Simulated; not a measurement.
# The cost of calculations on C2H4AuNS

C2H4AuNS has 9 atoms, and is taken here as neutral and with spin multiplicity 3, which need not be its ground state. A run at the PBE0-D4/def2-TZVP level (194 basis functions) needed 11 s, on 4 threads of an Intel Xeon Platinum 8581C (Emerald Rapids). Every run below took under a minute.

Neighbour distances include: Au–S 2.27 Å, Au–N 2.01 Å, C–N 1.17 Å, C–C 1.45 Å. Single points, run with an electronic-structure code. Settings: def2-TZVP (194 functions); unrestricted; no search from other starts; core potential. Each one ran with 4 threads of an Intel Xeon Platinum 8581C (Emerald Rapids).

| Method | Energy (hartree) | Wall time | Notes |
| --- | --- | --- | --- |
| PBE-D4 | −666.97356 | 4.7 s | started from an earlier run |
| r²SCAN-D4 | −667.21324 | 9.5 s | started from an earlier run |
| PBE0-D4 | −666.94993 | 11 s |  |

No ratio to PBE-D4 is drawn for r²SCAN-D4 or PBE0-D4, because of different settings or a start from an earlier run.

The PBE0-D4 run was launched with `dft run in.yaml --threads 4 --pin off --events-out ev --progress --plain --max-ram 3916MiB`.

Each time is the wall time of a single run on a host shared with other jobs, which makes it rough. The times of the program are those of a development build of December 2026. Results belong to these settings; their convergence is not shown here.
